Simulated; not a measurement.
# The cost of calculations on C2H6NaSi

C2H6NaSi has 10 atoms, and is taken here with a charge of +1 and with spin multiplicity 1. A run at the r²SCAN-D4/def2-SVP level (91 basis functions) took 1.9 s, on 2 threads of an Intel Xeon at 2.7 GHz.

Neighbour distances include: Na–Si 3.40 Å, Si–C 1.91 Å, Na–C 2.62 Å, Na–H 2.28 to 2.33 Å. Single points, run with an electronic-structure code. Each run used 2 threads of an Intel Xeon at 2.7 GHz.

| Method | Basis | Energy (hartree) | Wall time | Notes |
| --- | --- | --- | --- | --- |
| r²SCAN-D4 | def2-SVP (91 functions) | −531.04078 | 1.9 s | no search from other starts |
| HF | STO-3G (34 functions) | −523.66495 | 0.16 s |  |

No ratio is drawn from the two times, since the runs differ in settings.

The r²SCAN-D4/def2-SVP run was launched with `dft run input.yaml --threads 2 --pin off --max-ram 4350MiB --events-out events.jsonl --progress --plain --runs-dir runs`.

Times are wall-clock times, each measured once on a shared host, where other jobs can slow it. The times of the program are those of a development build of December 2026. Unless noted, its times include a search for a lower state from other starts. The results hold for the settings shown, and need not be converged.
